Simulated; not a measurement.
Timings for AsNH: PBE, CCSD(T) and more

AsNH has 3 atoms, and is taken here with a charge of +1 and with spin multiplicity 5, which need not be its ground state. A run at the CCSD(T)/def2-QZVPP level (176 basis functions) took 57 s, on 1 thread of an Arm Neoverse V1. Every run below took under a minute.

Neighbour distances: As–N 1.93 Å, N–H 1.03 Å. Single points, computed with an electronic-structure code. Settings: def2-QZVPP (176 functions). Hardware for each run: 1 thread of an Arm Neoverse V1.

Method   Energy (hartree)  Correlation energy (hartree)  Wall time  Notes
BLYP     −2290.82709       –                             4.8 s      unrestricted
PBE      −2290.38330       –                             4.0 s      unrestricted
B97M-V   −2290.35549       –                             18 s       unrestricted
r²SCAN   −2290.74559       –                             11 s       unrestricted
HF       −2288.90040       –                             4.7 s      unrestricted
B3LYP    −2290.82509       –                             6.5 s      unrestricted
PBE0     −2290.45111       –                             7.0 s      unrestricted
ωB97M-V  −2290.63976       –                             20 s       unrestricted
B2PLYP   −2290.33495       –                             13 s       15 frozen orbitals; unrestricted
CCSD(T)  −2289.15981       −0.26954                      57 s       15 frozen orbitals; restricted open-shell

No ratio to PBE is drawn for the higher levels, because of different settings or searches for a lower state.

The CCSD(T) run was launched with:
    dft run in.yaml --threads 1 --pin off --events-out ev --progress --plain --max-ram 2393MiB

Each time is the wall time of a single run on a host shared with other jobs, which makes it rough. The times of the program are those of a development build of December 2026. Unless noted, its times include a search for a lower state from other starts. The results hold for the settings shown, and need not be converged.
